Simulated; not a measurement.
# What HF and r²SCAN cost for GeSi2H2O

GeSi2H2O has 6 atoms, and is taken here as neutral and with spin multiplicity 1. A run at the r²SCAN-D4/def2-SVP level (92 basis functions) needed 2.0 s, on 2 threads of an Intel Xeon Platinum 8259CL (Cascade Lake). Every run below took under ten seconds.

Neighbour distances include: Ge–Si 2.45 Å, Ge–O 1.85 Å, Si–Si 2.37 Å, Si–O 1.64 Å. Single points, run with an electronic-structure code. Hardware for each run: 2 threads of an Intel Xeon Platinum 8259CL (Cascade Lake).

| Method | Basis | Energy (hartree) | HOMO–LUMO gap (eV) | Wall time | Notes |
| --- | --- | --- | --- | --- | --- |
| r²SCAN-D4 | def2-SVP (92 functions) | −2731.79803 | 1.35 | 2.0 s | no search from other starts |
| HF | STO-3G (43 functions) | −2697.90758 | – | 0.44 s |  |

No ratio is drawn from the two times, since the runs differ in settings.

The r²SCAN-D4/def2-SVP run was launched with `dft run input.yaml --threads 2 --pin off --max-ram 4350MiB --events-out events.jsonl --progress --plain --runs-dir runs`.

Times are wall-clock times, each measured once on a shared host, where other jobs can slow it. The times of the program are those of a development build of December 2026. Unless noted, its times include a search for a lower state from other starts. The results hold for the settings shown, and need not be converged.
